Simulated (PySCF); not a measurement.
The cost of calculations on RaP10

RaP10 has 11 atoms, and is taken here as neutral and with spin multiplicity 1. A run at the PBE0 level (220 basis functions) needed 22 s in PySCF, on 4 threads of an Intel Xeon Platinum 8488C (Sapphire Rapids), building on an earlier run. Every run below took under a minute.

Neighbour distances: Ra–P 3.53 Å, P–P 2.14 Å. Single points with forces, computed with PySCF 2.14.0. Settings: Ra CRENBL with ECP78, P def2-SVP (220 functions); density fitting; started from an earlier run. Hardware for each run: 4 threads of an Intel Xeon Platinum 8488C (Sapphire Rapids).

Method  Energy (hartree)  HOMO–LUMO gap (eV)  Wall time
BP86    −3437.21199       2.37                15 s
revPBE  −3436.19432       2.38                16 s
PBE0    −3435.52112       3.99                22 s

No ratio to BP86 is drawn for PBE0, because of a start from an earlier run.

The PBE0 run was launched with:
    OMP_NUM_THREADS=4 python run.py

Each time is the wall time of a single run on a shared host, where other jobs can slow it. The results hold for the settings shown, and need not be converged.
